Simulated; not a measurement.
The cost of calculations on C3H4FNS

C3H4FNS (SMILES CN=C=C(F)S) has 10 atoms, and is taken here as neutral and with spin multiplicity 1. A run at the CCSD(T)/def2-TZVPP level (253 basis functions) finished in 3.4 min, on 4 threads of an Arm Neoverse V1. Every run below took under five minutes.

Neighbour distances include: C–S 1.73 Å, C–F 1.35 Å, C–N 1.21 to 1.45 Å, C–C 1.31 Å. Single points, computed with an electronic-structure code. Each one ran with 4 threads of an Arm Neoverse V1.

Method     Basis                       Energy (hartree)  Correlation energy (hartree)  HOMO–LUMO gap (eV)  Dipole (D)  Wall time  Notes
PBE-D4     def2-TZVPP (253 functions)  −669.09643        –                             3.43                1.89        2.5 s      also forces
r²SCAN-D4  def2-TZVPP (253 functions)  −669.39531        –                             3.84                1.96        4.9 s      also forces
PBE0-D4    def2-TZVPP (253 functions)  −669.12868        –                             5.69                –           3.1 s
ωB97M-V    def2-TZVPP (253 functions)  −669.44625        –                             10.06               2.02        11 s       also forces
ωB97X-V    def2-TZVPP (253 functions)  −669.40916        –                             10.24               –           7.5 s
B2PLYP     def2-TZVPP (253 functions)  −669.23411        –                             –                   –           6.0 s      10 frozen orbitals
MP2        def2-QZVPP (475 functions)  −668.59135        −1.17940                      –                   –           26 s       10 frozen orbitals
CCSD(T)    def2-TZVPP (253 functions)  −668.56991        −1.18109                      –                   –           3.4 min    10 frozen orbitals

On like hardware and at like settings, r²SCAN-D4/def2-TZVPP took about 1.9 times as long as PBE-D4/def2-TZVPP, and ωB97M-V/def2-TZVPP about 4.4 times. No ratio to PBE-D4/def2-TZVPP is drawn for the other higher levels, since the runs differ in settings.

The CCSD(T)/def2-TZVPP run was launched with:
    dft run in.yaml --threads 4 --pin off --events-out ev --progress --plain --max-ram 10444MiB

Each time is the wall time of a single run on a shared host, where other jobs can slow it. The times of the program are those of a development build of December 2026. Unless noted, its times include a search for a lower state from other starts. The results hold for the settings shown, and need not be converged.
